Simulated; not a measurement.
# Timings for MnGa31P32: r²SCAN and HSE06

The system is a supercell of composition MnGa31P32 with a charge of +1 per cell. A run at the HSE06 level (64 atoms, 1×1×1 shifted k mesh) needed 79 s, on one NVIDIA GB300 GPU and 8 threads of an Arm Neoverse V2.

Cell: 64 atoms, edges of 10.877 Å, angles of 90°, 20.11 Å³ per atom. Single points with forces, populations and analysis of states, run with an electronic-structure code. Settings: a 1×1×1 shifted k mesh; spin-polarised; symmetry off. Hardware for each run: one NVIDIA GB300 GPU and 8 threads of an Arm Neoverse V2.
- r²SCAN (plane waves to 500 eV with PAW): 12 s; gap 0.59 eV, largest force 0.568 eV/Å, net moment 3.00 μB
- HSE06 (plane waves to 420 eV with PAW): 79 s; largest force 0.977 eV/Å

No cost ratio is given, since the runs differ in settings. At one k point in this cell, the results of HSE06 may be off. The forces show that the atoms are well away from equilibrium.

The HSE06 run was launched with `dft run in.yaml --threads 8 --pin off --max-ram 118750MiB --runs-dir r --events-out ev --progress --plain --backend cuda --devices 0,`.

Times are wall-clock times, each measured once on a host shared with other jobs, which makes it rough. Other jobs may have used the GPU too. The times of the program are those of a development build of December 2026. With spin, its times can include a search for a lower state. Gaps lie between the cell's highest filled and lowest empty level on the k mesh. Results belong to these settings; their convergence is not shown here.
